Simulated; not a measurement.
The cost of calculations on BH2OClF

BH2OClF (SMILES [OH2+]B(F)Cl) has 6 atoms, and is taken here with a charge of +1 and with spin multiplicity 1. A run at the CCSD(T)/def2-TZVPP level (163 basis functions) needed 36 s, on 2 threads of an Arm Neoverse V1. Every run below took under a minute.

Neighbour distances: B–Cl 1.68 Å, B–F 1.28 Å, B–O 1.47 Å, O–H 0.97 to 0.98 Å. Single points, computed with an electronic-structure code. Settings: def2-TZVPP (163 functions). Each one ran with 2 threads of an Arm Neoverse V1.

Method     Energy (hartree)  Correlation energy (hartree)  HOMO–LUMO gap (eV)  Wall time  Notes
PBE-D4     −660.84720        –                             –                   1.4 s
r²SCAN-D4  −661.12539        –                             –                   3.4 s
B3LYP-D4   −661.26975        –                             –                   2.3 s
PBE0-D4    −660.88936        –                             9.35                2.2 s
ωB97M-V    −661.17008        –                             –                   7.0 s
CCSD(T)    −660.41942        −0.81420                      –                   36 s       8 frozen orbitals

At the same numerical settings on the same kind of machine, r²SCAN-D4 took about 2.3 times as long as PBE-D4, ωB97M-V about 4.8 times and CCSD(T) about 25 times.

The CCSD(T) run was launched with:
    dft run in.yaml --threads 2 --pin off --events-out ev --progress --plain --max-ram 4352MiB

Times are wall-clock times, each measured once on a host shared with other jobs, which makes it rough. The times of the program are those of a development build of December 2026. Unless noted, its times include a search for a lower state from other starts. The results hold for the settings shown, and need not be converged.
